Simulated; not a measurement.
# How long does r²SCAN take for C2H4GaNaO?

C2H4GaNaO has 9 atoms, and is taken here as neutral and with spin multiplicity 1. A run at the r²SCAN-D4/def2-SVP level (109 basis functions) took 1.1 s, on 2 threads of an AMD EPYC 9R45 (Zen 5). Every run below took under ten seconds.

Neighbour distances include: Na–Ga 3.19 Å, Ga–O 1.68 Å, Na–O 1.86 Å, C–C 1.32 Å. No bond of normal length joins C2H4 and NaGaO, which come within 3.45 Å. Single points, computed with an electronic-structure code. Hardware for each run: 2 threads of an AMD EPYC 9R45 (Zen 5).

| Method | Basis | Energy (hartree) | Wall time | Notes |
| --- | --- | --- | --- | --- |
| r²SCAN-D4 | def2-SVP (109 functions) | −2240.44930 | 1.1 s | no search from other starts |
| HF | STO-3G (46 functions) | −2211.65915 | 0.38 s |  |

No cost ratio is given, since the runs differ in settings.

The r²SCAN-D4/def2-SVP run was launched with `dft run input.yaml --threads 2 --pin off --max-ram 4350MiB --events-out events.jsonl --progress --plain --runs-dir runs`.

Times are wall-clock times, each measured once on a host shared with other jobs, which makes it rough. The program was a development build of December 2026, and later builds may differ in speed. Unless noted, its times include a search for a lower state from other starts. The results hold for the settings shown, and need not be converged.
